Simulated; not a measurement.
Timings for LiGeNH2O: r²SCAN and PBE0

LiGeNH2O has 6 atoms, and is taken here as neutral and with spin multiplicity 3, which need not be its ground state. A run at the PBE0/def2-TZVPD level (166 basis functions) took 17 s, on 2 threads of an Intel Xeon at 2.5 GHz (Skylake/Cascade Lake). Every run below took under a minute.

Neighbour distances include: Ge–O 1.71 Å, Ge–N 2.06 Å, Li–Ge 2.57 Å, Li–O 1.76 Å. Single point, run with an electronic-structure code. Settings: def2-TZVPD (166 functions); unrestricted. PBE0 took 17 s on 2 threads of an Intel Xeon at 2.5 GHz (Skylake/Cascade Lake). Result: energy −2215.33118 hartree.

Another geometry was used too. Neighbour distances include: Ge–O 1.66 Å, Ge–N 2.07 Å, Li–Ge 2.63 Å, Li–O 1.69 Å. Single point, computed with an electronic-structure code. Settings: def2-SVP (79 functions); unrestricted; no search from other starts. r²SCAN-D4 took 5.4 s on 2 threads of an Intel Xeon at 2.5 GHz (Skylake/Cascade Lake). Result: energy −2215.24583 hartree.

The PBE0/def2-TZVPD run was launched with:
    dft run input.yaml --threads 2 --pin off --max-ram 4350MiB --events-out events.jsonl --progress --plain --runs-dir runs

Each time is the wall time of a single run on a shared host, where other jobs can slow it. The program was a development build of December 2026, and later builds may differ in speed. Unless noted, its times include a search for a lower state from other starts. The results hold for the settings shown, and need not be converged.
